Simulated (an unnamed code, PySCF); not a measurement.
# Timings for C4H11AlSi: r²SCAN, CCSD(T) and more

C4H11AlSi (SMILES C=[CH][Al]([CH3])[CH2][SiH3]) has 17 atoms, and is taken here as neutral and with spin multiplicity 1. A run at the CCSD(T)/def2-SVP level (147 basis functions) finished in 63 s in the unnamed code, on 2 threads of an Intel Xeon at 2.5 GHz (Skylake/Cascade Lake).

Neighbour distances include: Si–C 1.88 Å, Al–C 1.96 to 1.97 Å, C–C 1.35 Å, Si–H 1.50 Å. Single points, computed with the unnamed code. Each one ran with 2 threads of an Intel Xeon at 2.5 GHz (Skylake/Cascade Lake).
- MP2 (def2-TZVPP, 362 functions; 14 frozen orbitals): 48 s; energy −689.68396 hartree, correlation energy −0.88520 hartree
- CCSD(T) (def2-SVP, 147 functions; 14 frozen orbitals): 63 s; energy −689.26644 hartree, correlation energy −0.82751 hartree

No ratio is drawn from the two times, since the runs differ in settings.

Another geometry was used too. Neighbour distances include: Si–C 1.90 Å, Al–C 1.99 to 2.00 Å, C–C 1.33 Å, Si–H 1.47 Å. NMR calculation with field gradients, run with PySCF 2.14.0 (with in-house routines). Settings: pcSseg-1 (171 functions); density fitting; PBE0. Result: mean C shielding 114.5 ppm, mean H shielding 28.71 ppm, HOMO–LUMO gap 6.49 eV.

Neighbour distances include: Si–C 1.90 Å, Al–C 1.99 to 2.00 Å, C–C 1.33 Å, Si–H 1.47 Å. Single point, run with the unnamed code. Settings: def2-SVP (147 functions); no search from other starts. r²SCAN-D4 took 5.7 s on 2 threads of an Intel Xeon at 2.5 GHz (Skylake/Cascade Lake). Result: energy −690.51258 hartree, HOMO–LUMO gap 4.86 eV.

The CCSD(T)/def2-SVP run was launched with `dft run input.yaml --threads 2 --pin off --max-ram 5220MiB --events-out events.jsonl --progress --plain --runs-dir runs`.

Times are wall-clock times, each measured once on a shared host, where other jobs can slow it. The times of the unnamed code are those of a development build of December 2026. Unless noted, its times include a search for a lower state from other starts. The results hold for the settings shown, and need not be converged.
